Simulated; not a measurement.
# The cost of calculations on Ta7BO19

The system is a supercell of composition Ta7BO19 with a charge of +1 per cell. A run at the HSE06 level (27 atoms, 1×1×1 shifted k mesh) took 51 s, on one NVIDIA H100 GPU and 2 threads of an AMD EPYC 7R13 (Zen 3), building on an earlier run. Every run below took under a minute.

Cell: 27 atoms, edges of 12.505, 6.727 and 13.272 Å, angles of 68.6°, 30.1° and 81.3°, 18.07 Å³ per atom. Single points with forces, run with an electronic-structure code. Settings: a 1×1×1 shifted k mesh; spin-polarised; total moment held. Hardware for each run: one NVIDIA H100 GPU and 2 threads of an AMD EPYC 7R13 (Zen 3).

| Method | Basis | Gap (eV) | Largest force (eV/Å) | Net moment (μB) | Wall time | Notes |
| --- | --- | --- | --- | --- | --- | --- |
| PBEsol | PAW (an earlier set), 550 eV | 1.26 | 0.032 | 1.00 | 8.6 s |  |
| r²SCAN | PAW (an earlier set), 500 eV | 2.10 | 0.671 | 1.00 | 14 s |  |
| HSE06 | PAW (an earlier set), 420 eV | 3.38 | 1.058 | 1.00 | 51 s | started from an earlier run; also populations, field gradients and analysis of states |

No ratio to PBEsol is drawn for r²SCAN or HSE06, since the runs differ in settings.

Each time is the wall time of a single run on a shared host, where other jobs can slow it. Other jobs may have used the GPU too. The program was a development build of December 2026, and later builds may differ in speed. With spin, its times can include a search for a lower state. Gaps lie between the cell's highest filled and lowest empty level on the k mesh. The 1×1×1 mesh is coarse, and a denser one would cost more. Results belong to these settings; their convergence is not shown here.
